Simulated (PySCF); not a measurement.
# The cost of calculations on C3H14B2N2

C3H14B2N2 (SMILES CC(C)[NH+]1[BH2-][NH2+][BH2-]1) has 21 atoms, and is taken here as neutral and with spin multiplicity 1. A TDDFT calculation at the PBE0/def2-SVPD level (252 basis functions) took 39 s in PySCF, on 1 thread of an Arm Neoverse V2. Every run below took under a minute.

Neighbour distances include: C–N 1.46 Å, C–C 1.53 Å, B–N 1.59 Å, N–H 1.01 Å. TDDFT calculations with polarisability, computed with PySCF 2.14.0 (with in-house routines). Settings: def2-SVPD (252 functions); density fitting. Each one ran with 1 thread of an Arm Neoverse V2.
- PBE0 (6 singlets and 2 triplets): 39 s; lowest singlet excitation 6.97 eV, HOMO–LUMO gap 8.09 eV
- WP04 (1 singlet and 2 triplets): 31 s; lowest singlet excitation 7.51 eV, HOMO–LUMO gap 8.05 eV

No cost ratio is given, since the runs differ in settings.

Each time is the wall time of a single run on a shared host, where other jobs can slow it. Results belong to these settings; their convergence is not shown here.
